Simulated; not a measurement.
The cost of calculations on AlNH3BrF2

AlNH3BrF2 has 8 atoms, and is taken here as neutral and with spin multiplicity 1. A geometry optimisation at the B3LYP-D4/def2-SVP level (107 basis functions) finished in 25 s, on 2 threads of an Arm Neoverse V2. Every run below took under a minute.

Neighbour distances at the start: Al–Br 2.37 Å, Al–F 1.65 Å, N–H 1.02 to 1.04 Å. No bond of normal length joins AlBrF2 and NH3, which come within 2.76 Å. Geometry optimisation, computed with an electronic-structure code. Settings: def2-SVP (107 functions). B3LYP-D4 took 25 s on 2 threads of an Arm Neoverse V2. Result: energy −3072.57219 hartree, dipole 6.42 D.

Neighbour distances at the start: Al–Br 2.37 Å, Al–F 1.66 Å, N–H 1.03 Å. No bond of normal length joins AlBrF2 and NH3, which come within 2.82 Å. Geometry optimisation, computed with an electronic-structure code. Settings: def2-SVP (107 functions). PBE-D4 took 19 s on 2 threads of an Arm Neoverse V2. Result: energy −3071.73272 hartree, dipole 6.32 D.

The B3LYP-D4 run was launched with:
    dft run input.yaml --threads 2 --pin off --max-ram 3072MiB --backend cpu --events-out ev --progress --plain --runs-dir out

Times are wall-clock times, each measured once on a shared host, where other jobs can slow it. The program was a development build of December 2026, and later builds may differ in speed. Unless noted, its times include a search for a lower state from other starts. The results hold for the settings shown, and need not be converged.
